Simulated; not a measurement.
# MgAlH3O2 at 6 levels of theory: results, times and hardware

MgAlH3O2 has 7 atoms, and is taken here as neutral and with spin multiplicity 1. A run at the CCSD(T)/def2-TZVPP level (178 basis functions) needed 56 s, on 2 threads of an Arm Neoverse V1. Every run below took under a minute.

Neighbour distances: Al–O 1.67 Å, Mg–O 1.76 to 1.79 Å, Al–H 1.59 Å, O–H 0.95 Å. Single points, run with an electronic-structure code. Settings: def2-TZVPP (178 functions). Each run used 2 threads of an Arm Neoverse V1.
- PBE-D4: 1.6 s; energy −594.54090 hartree
- r²SCAN-D4: 4.2 s; energy −594.84140 hartree
- B3LYP-D4: 2.6 s; energy −595.02431 hartree
- PBE0-D4: 2.6 s; energy −594.58106 hartree, HOMO–LUMO gap 6.30 eV
- ωB97M-V: 9.0 s; energy −594.89432 hartree
- CCSD(T) (8 frozen orbitals): 56 s; energy −594.01945 hartree, correlation energy −0.80581 hartree

At the same numerical settings on the same kind of machine, r²SCAN-D4 took about 2.6 times as long as PBE-D4, ωB97M-V about 5.5 times and CCSD(T) about 34 times.

The CCSD(T) run was launched with `dft run in.yaml --threads 2 --pin off --events-out ev --progress --plain --max-ram 4352MiB`.

Times are wall-clock times, each measured once on a host shared with other jobs, which makes it rough. The program was a development build of December 2026, and later builds may differ in speed. Unless noted, its times include a search for a lower state from other starts. Results belong to these settings; their convergence is not shown here.
